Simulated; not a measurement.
# The cost of calculations on C2H5GeN

C2H5GeN has 9 atoms, and is taken here with a charge of −1 and with spin multiplicity 2. A run at the MP2/def2-SVP level (99 basis functions) needed 4.2 s, on 1 thread of an Arm Neoverse V1.

Neighbour distances include: Ge–C 2.15 Å, C–N 1.26 Å, C–C 1.48 Å, Ge–H 1.63 Å. Single points, run with an electronic-structure code. Settings: def2-SVP (99 functions); unrestricted. Hardware for each run: 1 thread of an Arm Neoverse V1.
- PBE: 6.9 s; energy −2210.07140 hartree
- HF: 3.6 s; energy −2208.04087 hartree
- B3LYP: 6.6 s; energy −2210.61020 hartree
- MP2 (12 frozen orbitals): 4.2 s; energy −2208.66917 hartree, correlation energy −0.62830 hartree

No ratio to PBE is drawn for B3LYP or MP2, because of searches for a lower state.

The MP2 run was launched with `dft run in.yaml --threads 1 --pin off --max-ram 3480MiB --events-out events.jsonl --progress --plain --runs-dir runs`.

Times are wall-clock times, each measured once on a shared host, where other jobs can slow it. The program was a development build of December 2026, and later builds may differ in speed. Unless noted, its times include a search for a lower state from other starts. Results belong to these settings; their convergence is not shown here.
